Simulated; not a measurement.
# The cost of calculations on YAgS2

The system is a crystal of composition YAgS2. A run at the HSE06 level (8 atoms, 4×4×4 k mesh) finished in 2.2 min, on one NVIDIA H100 GPU and 2 threads of an AMD EPYC 7R13 (Zen 3). Every run below took under five minutes.

Cell: 8 atoms, space group I4_1/amd, edges of 7.083 Å, angles of 134.9°, 134.9° and 65.7°, 21.97 Å³ per atom. Single points with forces, stress and bands on a path, run with an electronic-structure code. Settings: no spin polarisation.
- PBE (plane waves to 420 eV with PAW; 6×6×6 mesh): 13 s on 2 threads of an AMD EPYC 7R13 (Zen 3); gap 0.66 eV, pressure 0.6 GPa, largest force 0.023 eV/Å
- r²SCAN (plane waves to 500 eV with PAW; 6×6×6 mesh; also fields on a grid): 20 s on 2 threads of an AMD EPYC 7R13 (Zen 3); gap 1.13 eV, pressure 0.0 GPa, largest force 0.001 eV/Å
- HSE06 (plane waves to 420 eV with PAW; 4×4×4 mesh): 2.2 min on one NVIDIA H100 GPU and 2 threads of an AMD EPYC 7R13 (Zen 3); gap 1.70 eV, pressure 0.0 GPa, largest force 0.075 eV/Å
- PBE0 (plane waves to 420 eV with PAW; 4×4×4 mesh): 2.2 min on one NVIDIA H100 GPU and 2 threads of an AMD EPYC 7R13 (Zen 3); gap 2.36 eV, pressure 0.0 GPa, largest force 0.075 eV/Å

No ratio to PBE is drawn for r²SCAN, HSE06 or PBE0, since the runs differ in hardware or settings.

Starting cell: 8 atoms, space group I4_1/amd, edges of 6.913 Å, angles of 134.2°, 134.2° and 66.8°, 20.88 Å³ per atom. Relaxation of cell and atoms, run with an electronic-structure code. Settings: plane waves to 500 eV with PAW; a 6×6×6 k mesh; no spin polarisation. r²SCAN+rVV10 took 84 s on 2 threads of an AMD EPYC 7R13 (Zen 3). Result: relaxed volume 21.51 Å³/atom, gap 1.16 eV.

The r²SCAN+rVV10 run was launched with `dft run input.yaml --threads 2 --pin off --max-ram 29491MiB --backend cpu --events-out ev --progress --plain --runs-dir out`.

Each time is the wall time of a single run on a shared host, where other jobs can slow it. Other jobs may have used the GPU too. The times of the program are those of a development build of December 2026. Gaps are read on the k mesh, which can miss the band edges. The results hold for the settings shown, and need not be converged.
